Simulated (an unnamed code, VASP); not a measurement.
ZrAl19 at 2 levels of theory: results, times and hardware

The system is a slab of composition ZrAl19. A relaxation of the atoms at the r²SCAN+rVV10 level (20 atoms, 6×6×1 k mesh) finished in 2.6 min in the unnamed code, on 4 threads of an Intel Xeon Platinum 8259CL (Cascade Lake).

Starting cell: 20 atoms, edges of 5.637, 5.637 and 21.206 Å, angles of 90°, 90° and 120°. Relaxation of the atoms, run with the unnamed code. Settings: plane waves to 500 eV with PAW (an earlier set); a 6×6×1 k mesh; no spin polarisation. r²SCAN+rVV10 took 2.6 min on 4 threads of an Intel Xeon Platinum 8259CL (Cascade Lake). Result: no gap.

Another structure of this composition, at the start: 20 atoms, edges of 5.634, 5.634 and 21.200 Å, angles of 90°, 90° and 120°. Relaxation of the atoms, computed with VASP 6.6.1. Settings: plane waves to 450 eV with PAW (Al, Zr_sv); a 9×9×1 k mesh; no spin polarisation; LDA, with 1 MPI rank on an Intel Xeon. Result: no gap.

The r²SCAN+rVV10 run was launched with:
    dft run input.yaml --threads 4 --pin off --max-ram 10240MiB --backend cpu --events-out ev --progress --plain --runs-dir out

Each time is the wall time of a single run on a host shared with other jobs, which makes it rough. The unnamed code was a development build of December 2026, and later builds may differ in speed. The results hold for the settings shown, and need not be converged.
